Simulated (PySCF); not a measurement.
# C7H7N: results and run times by method

C7H7N (SMILES [H]N=CC(C#C)C#CC) has 15 atoms, and is taken here as neutral and with spin multiplicity 1. A TDDFT calculation at the PBE0/def2-SVPD level (216 basis functions) needed 32 s in PySCF, on 1 thread of an Arm Neoverse V2. Every run below took under a minute.

Neighbour distances: C–N 1.25 Å, C–C 1.20 to 1.52 Å, N–H 1.02 Å, C–H 1.05 to 1.10 Å. TDDFT calculations with polarisability, run with PySCF 2.14.0 (with in-house routines). Settings: density fitting. Each one ran with 1 thread of an Arm Neoverse V2.
- LC-ωPBE (Sadlej pVTZ, 255 functions; 3 singlets; Tamm–Dancoff; continuum solvent, chloroform): 39 s; lowest singlet excitation 5.53 eV, HOMO–LUMO gap 11.15 eV
- PBE0 (def2-SVPD, 216 functions; 6 singlets and 2 triplets): 32 s; lowest singlet excitation 5.24 eV, HOMO–LUMO gap 7.10 eV

No ratio is drawn from the two times, since the runs differ in settings.

Each time is the wall time of a single run on a shared host, where other jobs can slow it. The results hold for the settings shown, and need not be converged.
